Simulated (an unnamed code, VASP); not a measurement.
# Ba2Mo2Te at 2 levels of theory: results, times and hardware

The system is a crystal of composition Ba2Mo2Te. A run at the r²SCAN level (5 atoms, 12×12×4 k mesh) needed 61 s in the unnamed code, on 1 thread of an Arm Neoverse V1.

Starting cell: 5 atoms, space group P-3m1, edges of 4.230, 4.230 and 10.785 Å, angles of 90°, 90° and 120°, 33.43 Å³ per atom. Relaxation of cell and atoms, computed with VASP 6.6.1. Settings: plane waves to 500 eV with PAW (Ba_sv, Mo_sv, Te); a 12×12×4 k mesh; no spin polarisation; PBE. Result: relaxed volume 33.84 Å³/atom, no gap.

Another cell: 5 atoms, space group P-3m1, edges of 4.227, 4.227 and 10.807 Å, angles of 90°, 90° and 120°, 33.45 Å³ per atom. Single point with forces and stress, computed with the unnamed code. Settings: plane waves to 500 eV with PAW; a 12×12×4 k mesh; no spin polarisation. r²SCAN took 61 s on 1 thread of an Arm Neoverse V1. Result: no gap, pressure −0.2 GPa, largest force 0.129 eV/Å.

The r²SCAN run was launched with `dft run input.yaml --threads 1 --pin off --max-ram 2560MiB --backend cpu --events-out ev --progress --plain --runs-dir out`.

Times are wall-clock times, each measured once on a shared host, where other jobs can slow it. The unnamed code was a development build of December 2026, and later builds may differ in speed. The results hold for the settings shown, and need not be converged.
